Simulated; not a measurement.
Timings for C2H10BClSi2: PBE and PBE0

C2H10BClSi2 (SMILES C[SiH2]B(Cl)C[SiH3]) has 16 atoms, and is taken here as neutral and with spin multiplicity 1. A geometry optimisation at the PBE0-D4/6-31G* level (122 basis functions) needed 2.3 min, on 2 threads of an Intel Xeon Platinum 8488C (Sapphire Rapids). Every run below took under five minutes.

Neighbour distances at the start include: B–Cl 1.81 Å, Si–C 1.87 to 1.88 Å, B–Si 1.96 Å, B–C 1.58 Å. Geometry optimisations, computed with an electronic-structure code.

Method   Basis                   Energy (hartree)  Dipole (D)  Wall time  Hardware
PBE      STO-3G (52 functions)   −1132.67265       2.23        92 s       1 thread, Intel Xeon Platinum 8559C (Emerald Rapids)
PBE0-D4  6-31G* (122 functions)  −1145.73399       2.27        2.3 min    2 threads, Intel Xeon Platinum 8488C (Sapphire Rapids)

No ratio is drawn from the two times, since the runs differ in hardware and settings.

The PBE0-D4/6-31G* run was launched with:
    dft run input.yaml --threads 2 --pin off --max-ram 3072MiB --backend cpu --events-out ev --progress --plain --runs-dir out

Each time is the wall time of a single run on a host shared with other jobs, which makes it rough. The times of the program are those of a development build of December 2026. Unless noted, its times include a search for a lower state from other starts. Results belong to these settings; their convergence is not shown here.
